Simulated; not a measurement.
# What PBE and CCSD(T) cost for CH4AlNSi

CH4AlNSi has 8 atoms, and is taken here as neutral and with spin multiplicity 1. A run at the CCSD(T)/def2-TZVPP level (202 basis functions) took 37 s, on 2 threads of an Arm Neoverse V2. Every run below took under a minute.

Neighbour distances include: Al–Si 2.50 Å, Si–N 1.98 Å, Si–C 2.09 Å, Al–C 2.06 Å. Single points, run with an electronic-structure code. Settings: def2-TZVPP (202 functions). Each run used 2 threads of an Arm Neoverse V2.
- PBE-D4: 1.8 s; energy −626.79313 hartree
- r²SCAN-D4: 4.0 s; energy −627.08598 hartree
- B3LYP-D4: 2.4 s; energy −627.24859 hartree
- PBE0-D4: 2.4 s; energy −626.84475 hartree, HOMO–LUMO gap 6.01 eV
- ωB97M-V: 8.5 s; energy −627.11874 hartree
- CCSD(T) (12 frozen orbitals): 37 s; energy −626.11680 hartree, correlation energy −0.60698 hartree

At the same numerical settings on the same kind of machine, r²SCAN-D4 took about 2.2 times as long as PBE-D4, ωB97M-V about 4.7 times and CCSD(T) about 20 times.

The CCSD(T) run was launched with `dft run in.yaml --threads 2 --pin off --events-out ev --progress --plain --max-ram 4352MiB`.

Times are wall-clock times, each measured once on a host shared with other jobs, which makes it rough. The times of the program are those of a development build of December 2026. Unless noted, its times include a search for a lower state from other starts. Results belong to these settings; their convergence is not shown here.
